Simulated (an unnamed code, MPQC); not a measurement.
B2H2O: results and run times by method

B2H2O (SMILES B1BO1) has 5 atoms, and is taken here as neutral and with spin multiplicity 1. A run at the CCSD(T)/def2-QZVPP level (231 basis functions) needed 28 s in the unnamed code, on 2 threads of an Arm Neoverse V2. Every run below took under a minute.

Neighbour distances: B–O 1.38 Å, B–B 1.57 Å, B–H 1.18 Å. Single points, run with the unnamed code. Each one ran with 2 threads of an Arm Neoverse V2.

Method      Basis                       Energy (hartree)  Correlation energy (hartree)  HOMO–LUMO gap (eV)  Dipole (D)  Wall time  Notes
BLYP-D4     def2-TZVPP (121 functions)  −126.14365        –                             3.63                –           0.80 s
revPBE-D4   def2-TZVPP (121 functions)  −126.14040        –                             3.61                –           0.65 s
B97M-V      def2-TZVPP (121 functions)  −126.17193        –                             4.15                –           2.5 s
r²SCAN-D4   def2-TZVPP (121 functions)  −126.09883        –                             4.10                0.27        1.6 s      also forces
HSE06-D4    def2-TZVPP (121 functions)  −126.01106        –                             5.15                –           0.90 s
PBE0-D4     def2-TZVPP (121 functions)  −126.01822        –                             5.95                –           0.80 s
r²SCAN0-D4  def2-TZVPP (121 functions)  −126.08456        –                             6.27                –           1.6 s
B2PLYP      def2-TZVPP (121 functions)  −126.07398        –                             –                   –           1.4 s      3 frozen orbitals
RPA@PBE     def2-TZVPP (121 functions)  −126.11182        −0.69051                      –                   –           1.3 s      3 frozen orbitals
CCSD(T)     def2-TZVPP (121 functions)  −125.90374        −0.45535                      –                   –           2.6 s      3 frozen orbitals
CCSD(T)     def2-QZVPP (231 functions)  −125.93799        −0.48341                      –                   –           28 s       3 frozen orbitals
CCSDT       def2-mTZVP (68 functions)   −125.81849        −0.37794                      –                   –           20 s       3 frozen orbitals

At the same numerical settings on the same kind of machine, B2PLYP/def2-TZVPP took about 0.56 times as long as B97M-V/def2-TZVPP, RPA@PBE/def2-TZVPP about 0.52 times and CCSD(T)/def2-TZVPP about as long. A ratio under one can come from fewer iterations or a quieter host. No ratio to B97M-V/def2-TZVPP is drawn for some of the others, because of different settings or a very short run.

Another geometry was used too. Neighbour distances: B–O 1.37 Å, B–B 1.53 Å, B–H 1.16 Å. Single points, run with MPQC 2.3.1. Settings: def2-SVP (52 functions); started from an earlier run.

Method  Energy (hartree)  Correlation energy (hartree)  HOMO–LUMO gap (eV)  Wall time  Hardware                                                Notes
SVWN5   −124.91107        –                             3.56                10 s       1 thread, Intel Xeon at 2.5 GHz (Skylake/Cascade Lake)
HF      −125.29760        –                             13.26               2.3 s      1 thread, Intel Xeon 6975P-C (Granite Rapids)           also forces
PBE0    −125.86957        –                             6.17                14 s       1 thread, Intel Xeon 6975P-C (Granite Rapids)           also forces
MP2     −125.63734        −0.33974                      –                   4.5 s      1 thread, Intel Xeon 6975P-C (Granite Rapids)           3 frozen orbitals; also forces

No ratio to SVWN5 is drawn for PBE0 or MP2, since the runs differ in hardware and settings.

The CCSD(T)/def2-QZVPP run was launched with:
    dft run in.yaml --threads 2 --pin off --events-out ev --progress --plain --max-ram 4352MiB

Each time is the wall time of a single run on a shared host, where other jobs can slow it. The unnamed code was a development build of December 2026, and later builds may differ in speed. Unless noted, its times include a search for a lower state from other starts. Results belong to these settings; their convergence is not shown here.
